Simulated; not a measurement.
# Timings for C2H7AlFN: BLYP and ωB97

C2H7AlFN has 12 atoms, and is taken here as neutral and with spin multiplicity 3, which need not be its ground state. A run at the ωB97/aug-cc-pVDZ level (182 basis functions) needed 17 s, on 4 threads of an Arm Neoverse V2. Every run below took under a minute.

Neighbour distances include: Al–F 1.97 Å, Al–N 1.84 Å, Al–C 1.98 Å, C–N 1.49 Å. No bond of normal length joins C2H5AlFN, H and H, which come within 1.35 Å. The geometry need not be a minimum. Single point with forces, run with an electronic-structure code. Settings: aug-cc-pVDZ (182 functions); unrestricted. ωB97 took 17 s on 4 threads of an Arm Neoverse V2. Result: energy −477.13784 hartree, dipole 3.26 D.

Another geometry was used too. Neighbour distances include: Al–F 1.74 Å, Al–N 1.92 Å, Al–C 1.88 Å, C–N 1.57 Å. The geometry need not be a minimum. Single point with forces, computed with an electronic-structure code. Settings: 6-31G (63 functions); unrestricted. BLYP took 3.6 s on 4 threads of an Arm Neoverse V2. Result: energy −477.01870 hartree, dipole 5.74 D.

The ωB97/aug-cc-pVDZ run was launched with `dft run in.yaml --threads 4 --pin off --events-out ev --progress --plain --max-ram 10444MiB`.

Each time is the wall time of a single run on a host shared with other jobs, which makes it rough. The program was a development build of December 2026, and later builds may differ in speed. Unless noted, its times include a search for a lower state from other starts. Results belong to these settings; their convergence is not shown here.
